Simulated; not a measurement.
# What PBE and CCSD(T) cost for CH2BO

CH2BO has 5 atoms, and is taken here as neutral and with spin multiplicity 2. A run at the CCSD(T)/def2-TZVPP level (121 basis functions) took 16 s, on 2 threads of an Arm Neoverse V2. Every run below took under a minute.

Neighbour distances: B–O 1.32 Å, B–C 1.35 Å, O–H 0.96 Å, C–H 1.07 Å. Single points, computed with an electronic-structure code. Settings: def2-TZVPP (121 functions); unrestricted. Hardware for each run: 2 threads of an Arm Neoverse V2.
- PBE-D4: 1.9 s; energy −139.18729 hartree
- r²SCAN-D4: 5.5 s; energy −139.28283 hartree
- B3LYP-D4: 2.9 s; energy −139.37149 hartree
- PBE0-D4: 2.9 s; energy −139.19441 hartree
- ωB97M-V: 10 s; energy −139.30879 hartree
- CCSD(T) (3 frozen orbitals): 16 s; energy −139.07132 hartree, correlation energy −0.49397 hartree

No ratio to PBE-D4 is drawn for the higher levels, because of different settings or searches for a lower state.

The CCSD(T) run was launched with `dft run in.yaml --threads 2 --pin off --events-out ev --progress --plain --max-ram 4352MiB`.

Times are wall-clock times, each measured once on a shared host, where other jobs can slow it. The times of the program are those of a development build of December 2026. Unless noted, its times include a search for a lower state from other starts. The results hold for the settings shown, and need not be converged.
